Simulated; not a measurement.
# How long does B2GP-PLYP take for C2H4BFO2?

C2H4BFO2 has 10 atoms, and is taken here with a charge of −1 and with spin multiplicity 2. A run at the B2GP-PLYP/def2-TZVPP level (242 basis functions) needed 18 s, on 4 threads of an Arm Neoverse V2. Every run below took under a minute.

Neighbour distances include: C–O 1.19 to 1.37 Å, B–F 1.32 Å, B–O 1.37 Å, C–C 1.49 Å. Single points with forces, computed with an electronic-structure code. Settings: unrestricted; density fitting. Each one ran with 4 threads of an Arm Neoverse V2.
- ωB97 (ANO-RCC-VTZP, 236 functions): 44 s; energy −354.16777 hartree
- B2GP-PLYP (def2-TZVPP, 242 functions; 6 frozen orbitals): 18 s; energy −353.67160 hartree

No cost ratio is given, since the runs differ in settings.

The B2GP-PLYP/def2-TZVPP run was launched with `dft run in.yaml --threads 4 --pin off --events-out ev --progress --plain --max-ram 10444MiB`.

Each time is the wall time of a single run on a shared host, where other jobs can slow it. The program was a development build of December 2026, and later builds may differ in speed. Unless noted, its times include a search for a lower state from other starts. The results hold for the settings shown, and need not be converged.
